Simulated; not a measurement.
# The cost of calculations on Sc3AlN4

The system is a crystal of composition Sc3AlN4. A run at the r²SCAN level (8 atoms, 6×6×6 k mesh) took 6.8 s, on 2 threads of an Arm Neoverse V1. Every run below took under ten seconds.

Cell: 8 atoms, space group Pm-3m, edges of 4.412 Å, angles of 90°, 10.74 Å³ per atom. Single points with forces, stress and bands on a path, run with an electronic-structure code. Settings: a 6×6×6 k mesh; no spin polarisation. Each one ran with 2 threads of an Arm Neoverse V1.
- PBE (plane waves to 420 eV with PAW): 2.6 s; gap 0.41 eV, pressure 2.6 GPa
- r²SCAN (plane waves to 500 eV with PAW): 6.8 s; gap 0.81 eV, pressure 0.0 GPa

No ratio is drawn from the two times, since the runs differ in settings.

The r²SCAN run was launched with `dft run input.yaml --threads 2 --pin off --max-ram 3686MiB --backend cpu --events-out ev --progress --plain --runs-dir out`.

Times are wall-clock times, each measured once on a shared host, where other jobs can slow it. The program was a development build of December 2026, and later builds may differ in speed. Gaps are read on the k mesh, which can miss the band edges. The results hold for the settings shown, and need not be converged.
